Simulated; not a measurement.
# The cost of calculations on Cu4Te

Cu4Te has 5 atoms, and is taken here as neutral and with spin multiplicity 1. A run at the CCSD(T)/def2-SVP level (150 basis functions) needed 33 s, on 4 threads of an Arm Neoverse V2, building on an earlier run.

Neighbour distances: Cu–Te 2.54 Å, Cu–Cu 2.35 to 2.38 Å. Single points, run with an electronic-structure code. Settings: no search from other starts. Each run used 4 threads of an Arm Neoverse V2.

| Method | Basis | Energy (hartree) | Correlation energy (hartree) | HOMO–LUMO gap (eV) | Dipole (D) | Wall time | Notes |
| --- | --- | --- | --- | --- | --- | --- | --- |
| PBE-D4 | def2-TZVP (230 functions) | −6829.32987 | – | 1.56 | – | 4.8 s | core potential; started from an earlier run |
| r²SCAN-D4 | def2-TZVP (230 functions) | −6830.34216 | – | 1.73 | – | 12 s | core potential; started from an earlier run |
| HF | STO-3G (99 functions) | −13028.60043 | – | 4.34 | – | 13 s |  |
| B3LYP-D4 | def2-TZVP (230 functions) | −6830.56300 | – | 2.75 | – | 9.5 s | core potential; started from an earlier run |
| PBE0-D4 | def2-TZVP (230 functions) | −6829.30818 | – | 3.08 | 3.38 | 14 s | core potential; started from an earlier run; also forces |
| ωB97M-V | def2-TZVP (230 functions) | −6829.87288 | – | 6.43 | – | 27 s | core potential; started from an earlier run |
| MP2 | def2-TZVP (230 functions) | −6825.05450 | −2.24604 | – | – | 9.0 s | 40 frozen orbitals; core potential; started from an earlier run |
| RPA@PBE | def2-TZVP (230 functions) | −6825.34138 | −2.76100 | – | – | 13 s | 40 frozen orbitals; core potential; started from an earlier run |
| CCSD(T) | def2-SVP (150 functions) | −6823.23520 | −1.34526 | – | – | 33 s | 40 frozen orbitals; core potential; started from an earlier run |

No ratio to PBE-D4/def2-TZVP is drawn for the higher levels, because of different settings or a start from an earlier run.

The CCSD(T)/def2-SVP run was launched with `dft run in.yaml --threads 4 --pin off --events-out ev --progress --plain --max-ram 4787MiB`.

Each time is the wall time of a single run on a shared host, where other jobs can slow it. The program was a development build of December 2026, and later builds may differ in speed. The results hold for the settings shown, and need not be converged.
